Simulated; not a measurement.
# What PBEsol and HSE06 cost for NiC64

The system is a supercell of composition NiC64 with a charge of +2 per cell. A run at the HSE06 level (65 atoms, 1×1×1 shifted k mesh) needed 13 s, on one NVIDIA H100 GPU and 4 threads of an AMD EPYC 7R13 (Zen 3).

Cell: 65 atoms, edges of 7.108 Å, angles of 90°, 5.52 Å³ per atom. Single point with forces, populations and analysis of states, run with an electronic-structure code. Settings: plane waves to 420 eV with PAW; a 1×1×1 shifted k mesh; no spin polarisation; symmetry off. HSE06 took 13 s on one NVIDIA H100 GPU and 4 threads of an AMD EPYC 7R13 (Zen 3). Result: largest force 0.478 eV/Å.

At one k point in this cell, the results of HSE06 may be off.

Starting cell: 65 atoms, edges of 7.108 Å, angles of 90°, 5.52 Å³ per atom. Its atoms' positions may differ from those above. Relaxation of the atoms, computed with an electronic-structure code. Further output: populations. Settings: plane waves to 420 eV with PAW; a 1×1×1 shifted k mesh; no spin polarisation; symmetry off. PBEsol took 67 s on one NVIDIA H100 GPU and 4 threads of an AMD EPYC 7R13 (Zen 3). Result: gap 0.53 eV.

The HSE06 run was launched with `dft run in.yaml --threads 4 --pin off --max-ram 61750MiB --runs-dir r --events-out ev --progress --plain --backend cuda --devices 0, --max-vram 37GiB`.

Each time is the wall time of a single run on a host shared with other jobs, which makes it rough. Other jobs may have used the GPU too. The times of the program are those of a development build of December 2026. Gaps lie between the cell's highest filled and lowest empty level on the k mesh. The 1×1×1 mesh is coarse, and a denser one would cost more. The results hold for the settings shown, and need not be converged.
